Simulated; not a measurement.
What PBE and RPA@PBE cost for W2N2

W2N2 has 4 atoms, and is taken here as neutral and with spin multiplicity 1. A run at the RPA@PBE/def2-TZVP level (142 basis functions) took 8.5 s, on 2 threads of an Arm Neoverse V1, building on an earlier run. Every run below took under a minute.

Neighbour distances: W–W 2.08 Å, W–N 2.05 Å, N–N 1.13 Å. Single points, computed with an electronic-structure code. Settings: def2-TZVP (142 functions); no search from other starts; core potential; started from an earlier run. Each run used 2 threads of an Arm Neoverse V1.

Method        Energy (hartree)  Correlation energy (hartree)  HOMO–LUMO gap (eV)  Wall time  Notes
PBE-D4        −243.58765        –                             0.90                2.4 s
revPBE-D4     −243.74896        –                             0.92                2.4 s
r²SCAN-D4     −243.59423        –                             1.13                6.0 s
CAM-B3LYP-D4  −243.38333        –                             4.17                9.5 s
PBE0-D4       −243.42350        –                             2.30                3.4 s
ωB97X-V       −243.39648        –                             5.90                38 s
B2PLYP        −243.27877        –                             –                   8.5 s      2 frozen orbitals
MP2           −242.75702        −1.29510                      –                   13 s       2 frozen orbitals
RPA@PBE       −243.08166        −1.72467                      –                   8.5 s      2 frozen orbitals

No ratio to PBE-D4 is drawn for the higher levels, because of a start from an earlier run.

The RPA@PBE run was launched with:
    dft run in.yaml --threads 2 --pin off --events-out ev --progress --plain --max-ram 4352MiB

Times are wall-clock times, each measured once on a shared host, where other jobs can slow it. The program was a development build of December 2026, and later builds may differ in speed. The results hold for the settings shown, and need not be converged.
